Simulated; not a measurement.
CBrFSi: results and run times by method

CBrFSi (SMILES F[Si]#CBr) has 4 atoms, and is taken here as neutral and with spin multiplicity 1. A run at the CCSD(T)/def2-TZVPP level (152 basis functions) finished in 29 s, on 1 thread of an Intel Xeon 6975P-C (Granite Rapids). Every run below took under a minute.

Neighbour distances: C–Br 1.81 Å, Si–F 1.62 Å, Si–C 1.73 Å. Single points, computed with an electronic-structure code. Hardware for each run: 1 thread of an Intel Xeon 6975P-C (Granite Rapids).

Method   Basis                       Energy (hartree)  Correlation energy (hartree)  HOMO–LUMO gap (eV)  Dipole (D)  Wall time  Notes
PBE0     def2-TZVPD (177 functions)  −3001.00836       –                             2.49                1.46        4.8 s      also forces
CCSD(T)  def2-TZVPP (152 functions)  −2999.44549       −0.83048                      –                   –           29 s       16 frozen orbitals

No ratio is drawn from the two times, since the runs differ in settings.

Another geometry was used too. Neighbour distances: C–Br 1.92 Å, Si–F 1.60 Å, Si–C 1.72 Å. Single point, run with an electronic-structure code. Settings: def2-SVP (78 functions); no search from other starts. r²SCAN-D4 took 0.98 s on 1 thread of an Intel Xeon 6975P-C (Granite Rapids). Result: energy −3000.85807 hartree.

The CCSD(T)/def2-TZVPP run was launched with:
    dft run input.yaml --threads 1 --pin off --max-ram 2610MiB --events-out events.jsonl --progress --plain --runs-dir runs

Each time is the wall time of a single run on a shared host, where other jobs can slow it. The times of the program are those of a development build of December 2026. Unless noted, its times include a search for a lower state from other starts. Results belong to these settings; their convergence is not shown here.
